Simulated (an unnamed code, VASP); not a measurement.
# Cd11In5Sb5Te11: results and run times by method

The system is an interface cell of composition Cd11In5Sb5Te11. A run at the HSE06 level (32 atoms, 4×3×1 k mesh) needed 58 s in the unnamed code, on one NVIDIA H100 GPU and 11 threads of an AMD EPYC 7R13 (Zen 3).

Cell: 32 atoms, edges of 4.610, 6.520 and 36.678 Å, angles of 90°. Single point with forces, populations and analysis of states, run with the unnamed code. Settings: plane waves to 420 eV with PAW; a 4×3×1 k mesh; no spin polarisation. HSE06 took 58 s on one NVIDIA H100 GPU and 11 threads of an AMD EPYC 7R13 (Zen 3). Result: gap 0.74 eV, largest force 0.108 eV/Å.

The cell is the same as above. Single point with forces and stress, computed with VASP 6.6.1. Settings: plane waves to 400 eV with PAW (Cd, In_d, Sb, Te); a 6×4×1 k mesh; no spin polarisation. PBEsol result: no gap, largest force 0.016 eV/Å.

The HSE06 run was launched with `dft run in.yaml --threads 11 --pin off --max-ram 161500MiB --runs-dir r --events-out ev --progress --plain --backend cuda --devices 0, --max-vram 75GiB`.

Each time is the wall time of a single run on a host shared with other jobs, which makes it rough. Other jobs may have used the GPU too. The times of the unnamed code are those of a development build of December 2026. Gaps lie between the cell's highest filled and lowest empty level on the k mesh. The results hold for the settings shown, and need not be converged.
